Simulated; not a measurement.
# What r²SCAN and CCSD(T) cost for C6H5ClS

C6H5ClS (SMILES C=Cc1csc(Cl)c1) has 13 atoms, and is taken here as neutral and with spin multiplicity 1. A run at the CCSD(T)/def2-SVP level (145 basis functions) took 60 s, on 2 threads of an Arm Neoverse V2.

Neighbour distances: C–Cl 1.72 Å, C–S 1.73 to 1.74 Å, C–C 1.34 to 1.46 Å, C–H 1.09 to 1.10 Å. Single points, computed with an electronic-structure code. Each run used 2 threads of an Arm Neoverse V2.
- MP2 (def2-TZVPP, 340 functions; 16 frozen orbitals): 21 s; energy −1088.52483 hartree, correlation energy −1.31390 hartree
- CCSD(T) (def2-SVP, 145 functions; 16 frozen orbitals): 60 s; energy −1087.80994 hartree, correlation energy −1.15373 hartree

No ratio is drawn from the two times, since the runs differ in settings.

Another geometry was used too. Neighbour distances: C–Cl 1.71 Å, C–S 1.72 to 1.74 Å, C–C 1.33 to 1.45 Å, C–H 1.07 to 1.08 Å. Single point, computed with an electronic-structure code. Settings: def2-SVP (145 functions); no search from other starts. r²SCAN-D4 took 1.9 s on 4 threads of an Arm Neoverse V2. Result: energy −1089.37284 hartree.

The CCSD(T)/def2-SVP run was launched with `dft run input.yaml --threads 2 --pin off --max-ram 5220MiB --events-out events.jsonl --progress --plain --runs-dir runs`.

Times are wall-clock times, each measured once on a shared host, where other jobs can slow it. The times of the program are those of a development build of December 2026. Unless noted, its times include a search for a lower state from other starts. The results hold for the settings shown, and need not be converged.
